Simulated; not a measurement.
# How long does HSE06 take for MgZn32Se32?

The system is a supercell of composition MgZn32Se32. A run at the HSE06 level (65 atoms, 1×1×1 shifted k mesh) needed 51 s, on one NVIDIA GB200 GPU and 8 threads of an Arm Neoverse V2. Every run below took under a minute.

Cell: 65 atoms, edges of 11.267 Å, angles of 90°, 22.00 Å³ per atom. Single point with forces, populations and analysis of states, computed with an electronic-structure code. Settings: plane waves to 420 eV with PAW; a 1×1×1 shifted k mesh; no spin polarisation; symmetry off. HSE06 took 51 s on one NVIDIA GB200 GPU and 8 threads of an Arm Neoverse V2. Result: gap 0.72 eV, largest force 0.376 eV/Å.

Starting cell: 65 atoms, edges of 11.267 Å, angles of 90°, 22.00 Å³ per atom. Its atoms' positions may differ from those above. Relaxation of the atoms, run with an electronic-structure code. Further output: populations. Settings: plane waves to 420 eV with PAW; a 1×1×1 shifted k mesh; no spin polarisation; symmetry off. PBEsol took 4.9 s on one NVIDIA GB200 GPU and 8 threads of an Arm Neoverse V2. Result: gap 0.30 eV.

The HSE06 run was launched with `dft run in.yaml --threads 8 --pin off --max-ram 118750MiB --runs-dir r --events-out ev --progress --plain --backend cuda --devices 0, --max-vram 170GiB`.

Times are wall-clock times, each measured once on a host shared with other jobs, which makes it rough. Other jobs may have used the GPU too. The times of the program are those of a development build of December 2026. Gaps lie between the cell's highest filled and lowest empty level on the k mesh. Results belong to these settings; their convergence is not shown here.
